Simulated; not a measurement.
# C2H8AlB at 2 levels of theory: results, times and hardware

C2H8AlB (SMILES [BH2][Al]([CH3])[CH3]) has 12 atoms, and is taken here as neutral and with spin multiplicity 3, which need not be its ground state. A run at the CAM-B3LYP-D3(BJ)/aug-cc-pVTZ level (372 basis functions) finished in 37 s, on 2 threads of an Arm Neoverse V2. Every run below took under a minute.

Neighbour distances: Al–C 1.96 Å, Al–B 2.12 Å, C–H 1.09 to 1.10 Å, B–H 1.20 Å. Single points, computed with an electronic-structure code. Settings: unrestricted. Each run used 2 threads of an Arm Neoverse V2.
- B3LYP (STO-3G, 32 functions; no search from other starts; also forces): 0.86 s; energy −343.99401 hartree, dipole 3.62 D
- CAM-B3LYP-D3(BJ) (aug-cc-pVTZ, 372 functions; density fitting): 37 s; energy −348.15805 hartree

No ratio is drawn from the two times, since the runs differ in settings.

The CAM-B3LYP-D3(BJ)/aug-cc-pVTZ run was launched with `dft run in.yaml --threads 2 --pin off --events-out ev --progress --plain --max-ram 4352MiB`.

Each time is the wall time of a single run on a host shared with other jobs, which makes it rough. The program was a development build of December 2026, and later builds may differ in speed. Unless noted, its times include a search for a lower state from other starts. Results belong to these settings; their convergence is not shown here.
